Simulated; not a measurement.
InSiH4: results and run times by method

InSiH4 has 6 atoms, and is taken here as neutral and with spin multiplicity 2. A run at the CCSD(T)/def2-TZVPP level (148 basis functions) finished in 2.9 min, on 2 threads of an AMD EPYC 7571. Every run below took under five minutes.

Neighbour distances: In–Si 2.82 Å, In–H 1.71 to 1.99 Å, Si–H 1.63 Å. Single points, run with an electronic-structure code. Settings: def2-TZVPP (148 functions); unrestricted; core potential. Each one ran with 2 threads of an AMD EPYC 7571.

Method     Energy (hartree)  Correlation energy (hartree)  Wall time  Notes
PBE-D4     −481.78949        –                             7.0 s
r²SCAN-D4  −481.98482        –                             13 s
B3LYP-D4   −482.04108        –                             9.0 s
PBE0-D4    −481.81822        –                             8.5 s
ωB97M-V    −481.84871        –                             24 s
CCSD(T)    −480.83952        −0.45359                      2.9 min    9 frozen orbitals

No ratio to PBE-D4 is drawn for the higher levels, because of different settings or searches for a lower state.

The CCSD(T) run was launched with:
    dft run in.yaml --threads 2 --pin off --events-out ev --progress --plain --max-ram 4352MiB

Times are wall-clock times, each measured once on a shared host, where other jobs can slow it. The program was a development build of December 2026, and later builds may differ in speed. Unless noted, its times include a search for a lower state from other starts. The results hold for the settings shown, and need not be converged.
